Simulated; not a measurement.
# What PBE and HSE06 cost for BiSI

The system is a crystal of composition BiSI. A run at the HSE06 level (12 atoms, 2×4×2 k mesh) finished in 83 s, on one NVIDIA H100 GPU and 2 threads of an AMD EPYC 7R13 (Zen 3). Every run below took under five minutes.

Cell: 12 atoms, space group Pnma, edges of 8.572, 4.174 and 10.359 Å, angles of 90°, 30.89 Å³ per atom. Single points with forces, stress and bands on a path, computed with an electronic-structure code. Settings: no spin polarisation. Each one ran with one NVIDIA H100 GPU and 2 threads of an AMD EPYC 7R13 (Zen 3).

| Method | Basis | k mesh | Gap (eV) | Pressure (GPa) | Largest force (eV/Å) | Wall time | Notes |
| --- | --- | --- | --- | --- | --- | --- | --- |
| PBE | PAW, 420 eV | 4×6×4 | 1.81 | 1.8 | 0.173 | 11 s |  |
| r²SCAN | PAW, 500 eV | 4×6×4 | 2.15 | 0.9 | 0.033 | 7.1 s | also fields on a grid |
| HSE06 | PAW, 420 eV | 2×4×2 | 2.56 | 0.2 | 0.201 | 83 s |  |
| PBE0 | PAW, 420 eV | 2×4×2 | 3.21 | 0.1 | 0.215 | 2.2 min |  |

No ratio to PBE is drawn for r²SCAN, HSE06 or PBE0, since the runs differ in settings.

Starting cell: 12 atoms, space group Pnma, edges of 8.451, 4.159 and 10.198 Å, angles of 90°, 29.87 Å³ per atom. Relaxation of cell and atoms, computed with an electronic-structure code. Settings: plane waves to 500 eV with PAW; a 4×6×2 k mesh; no spin polarisation. r²SCAN+rVV10 took 23 s on one NVIDIA H100 GPU and 2 threads of an AMD EPYC 7R13 (Zen 3). Result: relaxed volume 30.89 Å³/atom, gap 2.13 eV.

Each time is the wall time of a single run on a shared host, where other jobs can slow it. Other jobs may have used the GPU too. The times of the program are those of a development build of December 2026. Gaps are read on the k mesh, which can miss the band edges. The results hold for the settings shown, and need not be converged.
